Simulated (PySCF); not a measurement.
C7H15P at 2 levels of theory: results, times and hardware

C7H15P (SMILES C=C(C)PCCCC) has 23 atoms, and is taken here as neutral and with spin multiplicity 1. An NMR calculation at the PBE0/pcSseg-1 level (218 basis functions) finished in 46 s in PySCF, on 1 thread of an Intel Xeon Platinum 8488C (Sapphire Rapids). Every run below took under a minute.

Neighbour distances: C–P 1.84 to 1.87 Å, C–C 1.34 to 1.52 Å, P–H 1.43 Å, C–H 1.09 to 1.11 Å. NMR calculations, computed with PySCF 2.14.0 (with in-house routines). Settings: pcSseg-1 (218 functions); density fitting. Each run used 1 thread of an Intel Xeon Platinum 8488C (Sapphire Rapids).

Method     Mean C shielding (ppm)  Mean H shielding (ppm)  HOMO–LUMO gap (eV)  Wall time  Notes
CAM-B3LYP  121.2                   29.19                   9.11                57 s
PBE0       124.1                   29.01                   6.75                46 s       continuum solvent, water

No cost ratio is given, since the runs differ in settings.

Each time is the wall time of a single run on a host shared with other jobs, which makes it rough. The results hold for the settings shown, and need not be converged.
